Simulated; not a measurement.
# How long does CCSD(T) take for C5Si2?

C5Si2 has 7 atoms, and is taken here as neutral and with spin multiplicity 1. A run at the CCSD(T)/def2-TZVPP level (239 basis functions) took 1.8 min, on 4 threads of an Arm Neoverse V1, building on an earlier run. Every run below took under five minutes.

Neighbour distances: Si–C 1.70 Å, C–C 1.29 Å. Single points, computed with an electronic-structure code. Settings: no search from other starts. Each run used 4 threads of an Arm Neoverse V1.

| Method | Basis | Energy (hartree) | Correlation energy (hartree) | HOMO–LUMO gap (eV) | Dipole (D) | Wall time | Notes |
| --- | --- | --- | --- | --- | --- | --- | --- |
| BLYP-D4 | def2-TZVP (229 functions) | −769.37788 | – | 1.63 | – | 2.2 s | started from an earlier run |
| PBE-D4 | def2-TZVP (229 functions) | −768.86998 | – | 1.65 | 0.03 | 2.4 s | started from an earlier run; also forces |
| r²SCAN-D4 | def2-TZVP (229 functions) | −769.21671 | – | 1.80 | – | 4.5 s | started from an earlier run |
| HF | 6-31G (71 functions) | −766.81348 | – | 6.61 | – | 0.40 s |  |
| B3LYP-D4 | def2-TZVP (229 functions) | −769.43332 | – | 2.55 | – | 3.0 s | started from an earlier run |
| BHLYP-D4 | def2-TZVP (229 functions) | −769.24910 | – | 4.02 | – | 3.3 s | started from an earlier run |
| PBE0-D4 | def2-TZVP (229 functions) | −768.89456 | – | 2.81 | – | 4.2 s | started from an earlier run |
| MP2 | def2-TZVP (229 functions) | −767.97126 | −0.94877 | – | – | 3.7 s | 15 frozen orbitals; started from an earlier run |
| RPA@PBE | def2-TZVP (229 functions) | −768.43004 | −1.48227 | – | – | 4.1 s | 15 frozen orbitals; started from an earlier run |
| CCSD(T) | def2-TZVPP (239 functions) | −768.03768 | −1.01513 | – | – | 1.8 min | 15 frozen orbitals; started from an earlier run |

No ratio to PBE-D4/def2-TZVP is drawn for the higher levels, since the runs differ in settings.

The CCSD(T)/def2-TZVPP run was launched with `dft run in.yaml --threads 4 --pin off --events-out ev --progress --plain --max-ram 4787MiB`.

Each time is the wall time of a single run on a host shared with other jobs, which makes it rough. The times of the program are those of a development build of December 2026. The results hold for the settings shown, and need not be converged.
